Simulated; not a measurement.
# C4H4O2S at 4 levels of theory: results, times and hardware

C4H4O2S (SMILES O=C=CSCC=O) has 11 atoms, and is taken here as neutral and with spin multiplicity 1. A run at the CCSD(T)/def2-SVP level (122 basis functions) needed 25 s, on 2 threads of an Arm Neoverse V2. Every run below took under a minute.

Neighbour distances: C–S 1.77 to 1.86 Å, C–O 1.17 to 1.22 Å, C–C 1.33 to 1.51 Å, C–H 1.10 to 1.13 Å. Single points, run with an electronic-structure code. Hardware for each run: 2 threads of an Arm Neoverse V2.

| Method | Basis | Energy (hartree) | Correlation energy (hartree) | HOMO–LUMO gap (eV) | Dipole (D) | Wall time | Notes |
| --- | --- | --- | --- | --- | --- | --- | --- |
| PBE0 | def2-SVPD (185 functions) | −702.60879 | – | 5.53 | 1.84 | 7.8 s | also forces |
| MP2 | def2-TZVPP (284 functions) | −702.39612 | −1.26045 | – | – | 11 s | 11 frozen orbitals |
| CCSD(T) | def2-SVP (122 functions) | −701.72867 | −1.09261 | – | – | 25 s | 11 frozen orbitals |

No ratio to PBE0/def2-SVPD is drawn for MP2/def2-TZVPP or CCSD(T)/def2-SVP, since the runs differ in settings.

Another geometry was used too. Neighbour distances: C–S 1.78 to 1.85 Å, C–O 1.16 to 1.20 Å, C–C 1.30 to 1.49 Å, C–H 1.07 to 1.11 Å. Single point, run with an electronic-structure code. Settings: def2-SVP (122 functions); no search from other starts. r²SCAN-D4 took 2.6 s on 2 threads of an Arm Neoverse V2. Result: energy −702.87389 hartree, HOMO–LUMO gap 3.56 eV.

The CCSD(T)/def2-SVP run was launched with `dft run input.yaml --threads 2 --pin off --max-ram 5220MiB --events-out events.jsonl --progress --plain --runs-dir runs`.

Each time is the wall time of a single run on a host shared with other jobs, which makes it rough. The times of the program are those of a development build of December 2026. Unless noted, its times include a search for a lower state from other starts. The results hold for the settings shown, and need not be converged.
